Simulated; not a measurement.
# The cost of calculations on C4H12N2O2W

C4H12N2O2W has 21 atoms, and is taken here as neutral and with spin multiplicity 3, which need not be its ground state. A run at the PBE0-D4/def2-TZVP level (360 basis functions) took 46 s, on 4 threads of an Arm Neoverse V2. Every run below took under a minute.

Neighbour distances include: W–O 1.90 Å, W–N 1.77 Å, C–O 1.40 Å, C–N 1.42 Å. Single points, computed with an electronic-structure code. Settings: def2-TZVP (360 functions); unrestricted; no search from other starts; core potential. Each run used 4 threads of an Arm Neoverse V2.

| Method | Energy (hartree) | Wall time | Notes |
| --- | --- | --- | --- |
| PBE-D4 | −486.40172 | 14 s | started from an earlier run |
| r²SCAN-D4 | −486.65205 | 28 s | started from an earlier run |
| PBE0-D4 | −486.35119 | 46 s |  |

No ratio to PBE-D4 is drawn for r²SCAN-D4 or PBE0-D4, because of different settings or a start from an earlier run.

The PBE0-D4 run was launched with `dft run in.yaml --threads 4 --pin off --events-out ev --progress --plain --max-ram 8704MiB`.

Times are wall-clock times, each measured once on a host shared with other jobs, which makes it rough. The program was a development build of December 2026, and later builds may differ in speed. Results belong to these settings; their convergence is not shown here.
